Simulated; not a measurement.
# C2H8Ge2 at 2 levels of theory: results, times and hardware

C2H8Ge2 (SMILES [CH3][GeH]=[GeH][CH3]) has 12 atoms, and is taken here as neutral and with spin multiplicity 3, which need not be its ground state. A run at the PBE0/def2-TZVPD level (254 basis functions) took 10 s, on 2 threads of an Intel Xeon 6975P-C (Granite Rapids). Every run below took under a minute.

Neighbour distances: Ge–Ge 2.28 Å, Ge–C 1.96 Å, Ge–H 1.55 Å, C–H 1.10 Å. Single point, run with an electronic-structure code. Settings: def2-TZVPD (254 functions); unrestricted. PBE0 took 10 s on 2 threads of an Intel Xeon 6975P-C (Granite Rapids). Result: energy −4234.36195 hartree.

Another geometry was used too. Neighbour distances: Ge–Ge 2.46 Å, Ge–C 2.01 Å, Ge–H 1.59 to 1.60 Å, C–H 1.09 Å. Single point, run with an electronic-structure code. Settings: def2-SVP (132 functions); unrestricted; no search from other starts. r²SCAN-D4 took 2.4 s on 2 threads of an Intel Xeon 6975P-C (Granite Rapids). Result: energy −4234.31212 hartree.

The PBE0/def2-TZVPD run was launched with `dft run input.yaml --threads 2 --pin off --max-ram 4350MiB --events-out events.jsonl --progress --plain --runs-dir runs`.

Each time is the wall time of a single run on a host shared with other jobs, which makes it rough. The times of the program are those of a development build of December 2026. Unless noted, its times include a search for a lower state from other starts. Results belong to these settings; their convergence is not shown here.
